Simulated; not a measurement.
# The cost of calculations on SnH6Se

SnH6Se has 8 atoms, and is taken here as neutral and with spin multiplicity 1. A run at the CCSD(T)/def2-TZVPP level (182 basis functions) needed 42 s, on 4 threads of an AMD EPYC 7R43 (Zen 3). Every run below took under a minute.

Neighbour distances: Sn–Se 2.98 Å, Sn–H 1.70 to 1.99 Å, Se–H 1.47 to 1.85 Å. The geometry comes from a search for a transition state. Single points, run with an electronic-structure code. Settings: core potential. Hardware for each run: 4 threads of an AMD EPYC 7R43 (Zen 3).

| Method | Basis | Energy (hartree) | Correlation energy (hartree) | HOMO–LUMO gap (eV) | Wall time | Notes |
| --- | --- | --- | --- | --- | --- | --- |
| LDA | def2-TZVPP (182 functions) | −2615.53972 | – | – | 0.75 s |  |
| PBE-D4 | def2-TZVPP (182 functions) | −2618.98868 | – | – | 1.1 s |  |
| B97M-V | def2-TZVPP (182 functions) | −2618.92706 | – | – | 4.0 s |  |
| r²SCAN-D4 | def2-TZVPP (182 functions) | −2619.42643 | – | – | 2.2 s |  |
| B3LYP-D4 | def2-TZVPP (182 functions) | −2619.48475 | – | – | 1.5 s |  |
| PBE0-D4 | def2-TZVPP (182 functions) | −2619.07613 | – | 4.50 | 1.6 s |  |
| ωB97M-V | def2-TZVPP (182 functions) | −2619.13931 | – | – | 4.4 s |  |
| B2PLYP | def2-TZVPP (182 functions) | −2618.75178 | – | – | 3.0 s | 13 frozen orbitals |
| MP2 | def2-QZVPP (351 functions) | −2617.79083 | −1.18075 | – | 9.5 s | 13 frozen orbitals |
| RPA@PBE | def2-TZVPP (182 functions) | −2617.55367 | −1.04334 | – | 2.7 s | 13 frozen orbitals |
| CCSD(T) | def2-TZVPP (182 functions) | −2617.26889 | −0.70899 | – | 42 s | 13 frozen orbitals |

At the same numerical settings on the same kind of machine, B2PLYP/def2-TZVPP took about 2.9 times as long as PBE-D4/def2-TZVPP, RPA@PBE/def2-TZVPP about 2.5 times and CCSD(T)/def2-TZVPP about 40 times. No ratio to PBE-D4/def2-TZVPP is drawn for MP2/def2-QZVPP, since the runs differ in settings.

The CCSD(T)/def2-TZVPP run was launched with `dft run in.yaml --threads 4 --pin off --events-out ev --progress --plain --max-ram 9574MiB`.

Times are wall-clock times, each measured once on a host shared with other jobs, which makes it rough. The program was a development build of December 2026, and later builds may differ in speed. Unless noted, its times include a search for a lower state from other starts. The results hold for the settings shown, and need not be converged.
